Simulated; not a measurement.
# The cost of calculations on SnNH9O

SnNH9O has 12 atoms, and is taken here as neutral and with spin multiplicity 1. A run at the CCSD(T)/def2-TZVPP level (238 basis functions) finished in 2.2 min, on 4 threads of an Arm Neoverse V2.

Neighbour distances include: Sn–N 2.06 Å, Sn–H 1.70 to 1.71 Å, O–H 0.96 to 0.98 Å, N–H 1.01 Å. No bond of normal length joins SnNH5, H2 and H2O, which come within 1.89 Å. The geometry need not be a minimum. Single points, computed with an electronic-structure code. Settings: core potential. Each run used 4 threads of an Arm Neoverse V2.

| Method | Basis | Energy (hartree) | Correlation energy (hartree) | HOMO–LUMO gap (eV) | Wall time | Notes |
| --- | --- | --- | --- | --- | --- | --- |
| BLYP-D4 | def2-TZVPP (238 functions) | −349.61986 | – | – | 1.4 s |  |
| PBE-D4 | def2-TZVPP (238 functions) | −349.54570 | – | – | 1.3 s |  |
| B97M-V | def2-TZVPP (238 functions) | −349.67994 | – | – | 5.5 s |  |
| r²SCAN-D4 | def2-TZVPP (238 functions) | −349.71653 | – | – | 2.6 s |  |
| B3LYP-D4 | def2-TZVPP (238 functions) | −349.80936 | – | – | 1.6 s |  |
| PBE0-D4 | def2-TZVPP (238 functions) | −349.56465 | – | 7.31 | 1.8 s |  |
| ωB97M-V | def2-TZVPP (238 functions) | −349.58410 | – | – | 5.5 s |  |
| PBE-QIDH | def2-TZVPP (238 functions) | −349.35143 | – | – | 3.6 s | 6 frozen orbitals |
| MP2 | def2-QZVPP (466 functions) | −349.03849 | −1.11461 | – | 14 s | 6 frozen orbitals |
| RPA@PBE | def2-TZVPP (238 functions) | −349.23284 | −1.36437 | – | 4.5 s | 6 frozen orbitals |
| CCSD(T) | def2-TZVPP (238 functions) | −348.83436 | −0.91980 | – | 2.2 min | 6 frozen orbitals |

At the same numerical settings on the same kind of machine, PBE-QIDH/def2-TZVPP took about 2.8 times as long as PBE-D4/def2-TZVPP, RPA@PBE/def2-TZVPP about 3.4 times and CCSD(T)/def2-TZVPP about 100 times. No ratio to PBE-D4/def2-TZVPP is drawn for MP2/def2-QZVPP, since the runs differ in settings.

The CCSD(T)/def2-TZVPP run was launched with `dft run in.yaml --threads 4 --pin off --events-out ev --progress --plain --max-ram 9574MiB`.

Each time is the wall time of a single run on a shared host, where other jobs can slow it. The program was a development build of December 2026, and later builds may differ in speed. Unless noted, its times include a search for a lower state from other starts. The results hold for the settings shown, and need not be converged.
